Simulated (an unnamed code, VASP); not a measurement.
# How long does r²SCAN take for Cs2RbCl3?

The system is a crystal of composition Cs2RbCl3. A relaxation of cell and atoms at the r²SCAN+rVV10 level (6 atoms, 6×6×6 k mesh) finished in 3.6 min in the unnamed code, on 2 threads of an AMD EPYC 7R13 (Zen 3).

Starting cell: 6 atoms, space group Imm2, edges of 9.213 Å, angles of 146.4°, 60.1° and 131.7°, 53.33 Å³ per atom. Relaxation of cell and atoms, run with the unnamed code. Settings: plane waves to 500 eV with PAW; a 6×6×6 k mesh; no spin polarisation. r²SCAN+rVV10 took 3.6 min on 2 threads of an AMD EPYC 7R13 (Zen 3). Result: relaxed volume 54.41 Å³/atom, gap 4.80 eV.

The cell is the same as at the start above. Single point with forces and stress, computed with VASP 6.6.1. Settings: plane waves to 500 eV with PAW (Cl, Cs_sv, Rb_sv); a 6×6×6 k mesh; no spin polarisation; PBEsol. Result: gap 4.46 eV, pressure 0.0 GPa.

The r²SCAN+rVV10 run was launched with `dft run input.yaml --threads 2 --pin off --max-ram 29491MiB --backend cpu --events-out ev --progress --plain --runs-dir out`.

Times are wall-clock times, each measured once on a shared host, where other jobs can slow it. The times of the unnamed code are those of a development build of December 2026. Gaps are read on the k mesh, which can miss the band edges. The results hold for the settings shown, and need not be converged.
